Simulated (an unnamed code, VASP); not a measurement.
What PBE and HSE06 cost for MoSi2N4

The system is a slab of composition MoSi2N4. A run at the HSE06 level (7 atoms, 6×6×1 k mesh) finished in 85 s in the unnamed code, on 4 threads of an Arm Neoverse V1.

Cell: 7 atoms, edges of 2.893, 2.893 and 37.674 Å, angles of 90°, 90° and 120°. Single points with forces, stress and bands on a path, run with the unnamed code. Settings: no spin polarisation.

Method  Basis        k mesh   Gap (eV)  Largest force (eV/Å)  Wall time  Hardware                                            Notes
PBE     PAW, 420 eV  12×12×1  1.80      0.329                 9.8 s      4 threads, Arm Neoverse V1                          also fields on a grid
r²SCAN  PAW, 500 eV  12×12×1  1.89      0.002                 14 s       4 threads, Arm Neoverse V1
HSE06   PAW, 420 eV  6×6×1    2.36      0.432                 85 s       4 threads, Arm Neoverse V1
HSE06   PAW, 420 eV  6×6×1    2.36      0.432                 19 s       1 × NVIDIA H100 + 2 threads, AMD EPYC 7R13 (Zen 3)  also fields on a grid
PBE0    PAW, 420 eV  6×6×1    3.05      0.413                 86 s       4 threads, Arm Neoverse V1

No ratio to PBE is drawn for the higher levels, since the runs differ in hardware or settings.

The cell is the same as above. Single points with forces and stress, computed with VASP 6.6.1. Settings: no spin polarisation. Hardware for each run: 1 MPI rank on an Intel Xeon.

Method  Basis                       k mesh   Gap (eV)  Largest force (eV/Å)
PBE     PAW (Mo_sv, N, Si), 520 eV  12×12×1  1.81      0.312
r²SCAN  PAW (Mo_sv, N, Si), 580 eV  12×12×1  1.89      0.070
PBE0    PAW (Mo_sv, N, Si), 520 eV  6×6×1    3.08      0.342

Another structure of this composition, at the start: 7 atoms, edges of 2.910, 2.910 and 37.674 Å, angles of 90°, 90° and 120°. Relaxation of the atoms and part of the cell, computed with the unnamed code. Settings: plane waves to 500 eV with PAW; a 12×12×1 k mesh; no spin polarisation. r²SCAN took 55 s on 4 threads of an Arm Neoverse V1. Result: gap 1.89 eV.

The HSE06 (CPU) run was launched with:
    dft run input.yaml --threads 4 --pin off --max-ram 5529MiB --backend cpu --events-out ev --progress --plain --runs-dir out

Times are wall-clock times, each measured once on a shared host, where other jobs can slow it. Other jobs may have used the GPU too. The times of the unnamed code are those of a development build of December 2026. Gaps lie between the cell's highest filled and lowest empty level on the k mesh. The results hold for the settings shown, and need not be converged.
